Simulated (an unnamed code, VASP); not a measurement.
# Timings for Ga24Al8N32: HSE06

The system is an interface cell of composition Ga24Al8N32. A run at the HSE06 level (64 atoms, 2×2×1 k mesh) took 44 s in the unnamed code, on one NVIDIA GB300 GPU and 8 threads of an Arm Neoverse V2.

Cell: 64 atoms, edges of 6.191, 6.191 and 18.244 Å, angles of 90°. Single point with forces, populations and analysis of states, run with the unnamed code. Settings: plane waves to 420 eV with PAW; a 2×2×1 k mesh; no spin polarisation. HSE06 took 44 s on one NVIDIA GB300 GPU and 8 threads of an Arm Neoverse V2. Result: gap 3.51 eV, largest force 0.073 eV/Å.

Another structure of this composition: 64 atoms, edges of 6.191, 6.191 and 18.143 Å, angles of 90°. Single point with forces, stress and fields on a grid, computed with VASP 6.6.1. Settings: plane waves to 520 eV with PAW (Al, Ga_d, N); a 3×3×1 k mesh; no spin polarisation; PBEsol. Result: gap 2.17 eV, largest force 1.627 eV/Å.

The forces show that the atoms are well away from equilibrium.

The HSE06 run was launched with `dft run in.yaml --threads 8 --pin off --max-ram 118750MiB --runs-dir r --events-out ev --progress --plain --backend cuda --devices 0,`.

Times are wall-clock times, each measured once on a host shared with other jobs, which makes it rough. Other jobs may have used the GPU too. The unnamed code was a development build of December 2026, and later builds may differ in speed. Gaps lie between the cell's highest filled and lowest empty level on the k mesh. Results belong to these settings; their convergence is not shown here.
